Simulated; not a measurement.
# How long does HSE06 take for Ga16BN15?

The system is a supercell of composition Ga16BN15 with a charge of −2 per cell. A run at the HSE06 level (32 atoms, 1×1×1 shifted k mesh) took 46 s, on 8 threads of an Arm Neoverse V1, building on an earlier run.

Cell: 32 atoms, edges of 6.437, 6.437 and 10.487 Å, angles of 90°, 90° and 120°, 11.76 Å³ per atom. Single points with forces, computed with an electronic-structure code. Settings: a 1×1×1 shifted k mesh; no spin polarisation. Each one ran with 8 threads of an Arm Neoverse V1.
- PBE (plane waves to 550 eV with PAW (an earlier set)): 5.5 s; gap 2.89 eV, largest force 0.016 eV/Å
- r²SCAN (plane waves to 500 eV with PAW (an earlier set)): 6.9 s; gap 3.27 eV, largest force 0.064 eV/Å
- HSE06 (plane waves to 420 eV with PAW (an earlier set); started from an earlier run; also populations and analysis of states): 46 s; gap 4.17 eV, largest force 0.157 eV/Å

No ratio to PBE is drawn for r²SCAN or HSE06, since the runs differ in settings. At one k point in this cell, the results of HSE06 may be off.

The HSE06 run was launched with `dft run input.yaml --threads 8 --pin off --max-ram 19783MiB --backend cpu --events-out ev --progress --plain --runs-dir out`.

Each time is the wall time of a single run on a host shared with other jobs, which makes it rough. The program was a development build of December 2026, and later builds may differ in speed. Gaps lie between the cell's highest filled and lowest empty level on the k mesh. The 1×1×1 mesh is coarse, and a denser one would cost more. Results belong to these settings; their convergence is not shown here.
